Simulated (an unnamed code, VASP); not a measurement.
# How long does r²SCAN take for Mg6Sn2Si?

The system is a crystal of composition Mg6Sn2Si. A relaxation of cell and atoms at the r²SCAN+rVV10 level (9 atoms, 6×6×6 k mesh) needed 2.9 h in VASP, with 1 MPI rank on an Intel Xeon (Emerald Rapids).

Starting cell: 9 atoms, space group Immm, edges of 8.083 Å, angles of 146.4°, 131.7° and 60.1°, 24.04 Å³ per atom. Relaxation of cell and atoms, run with VASP 6.6.1. Settings: plane waves to 660 eV with PAW (Mg, Si, Sn_d); a 6×6×6 k mesh; no spin polarisation. r²SCAN+rVV10 took 2.9 h with 1 MPI rank on an Intel Xeon (Emerald Rapids). Result: relaxed volume 23.94 Å³/atom, gap 0.26 eV.

The time of r²SCAN+rVV10 includes a first relaxation with PBE, which took 29 min.

Starting cell: 9 atoms, space group Immm, edges of 8.154 Å, angles of 146.3°, 131.7° and 60.1°, 24.70 Å³ per atom. Relaxation of cell and atoms, computed with the unnamed code. Settings: plane waves to 420 eV with PAW; a 6×6×6 k mesh; no spin polarisation; PBEsol. Result: relaxed volume 24.04 Å³/atom, no gap.

Each step of the r²SCAN+rVV10 run was launched with `mpirun -np 1 vasp_std > vasp.out`.

Times are wall-clock times, each measured once on a host shared with other jobs, which makes it rough. Gaps are read on the k mesh, which can miss the band edges. Results belong to these settings; their convergence is not shown here.
